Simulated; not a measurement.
# C2H3ClO2S: results and run times by method

C2H3ClO2S has 9 atoms, and is taken here with a charge of +1 and with spin multiplicity 2. A run at the ωB97M-V/cc-pVTZ-DK level (230 basis functions) finished in 28 s, on 4 threads of an Arm Neoverse V2. Every run below took under a minute.

Neighbour distances include: C–Cl 1.88 Å, C–S 1.60 Å, C–O 1.34 to 1.35 Å, C–C 1.51 Å. Single point, run with an electronic-structure code. Settings: cc-pVTZ-DK (230 functions); unrestricted. ωB97M-V took 28 s on 4 threads of an Arm Neoverse V2. Result: energy −1089.11083 hartree.

Another geometry was used too. Neighbour distances include: C–Cl 1.79 Å, C–S 1.50 Å, C–O 1.36 to 1.43 Å, C–C 1.61 Å. The geometry need not be a minimum. Single point with forces, run with an electronic-structure code. Settings: def2-TZVP (216 functions); unrestricted. revPBE0-D3(BJ)-ATM took 12 s on 4 threads of an Arm Neoverse V2. Result: energy −1086.33752 hartree.

The ωB97M-V/cc-pVTZ-DK run was launched with `dft run in.yaml --threads 4 --pin off --events-out ev --progress --plain --max-ram 10444MiB`.

Each time is the wall time of a single run on a shared host, where other jobs can slow it. The times of the program are those of a development build of December 2026. Unless noted, its times include a search for a lower state from other starts. The results hold for the settings shown, and need not be converged.
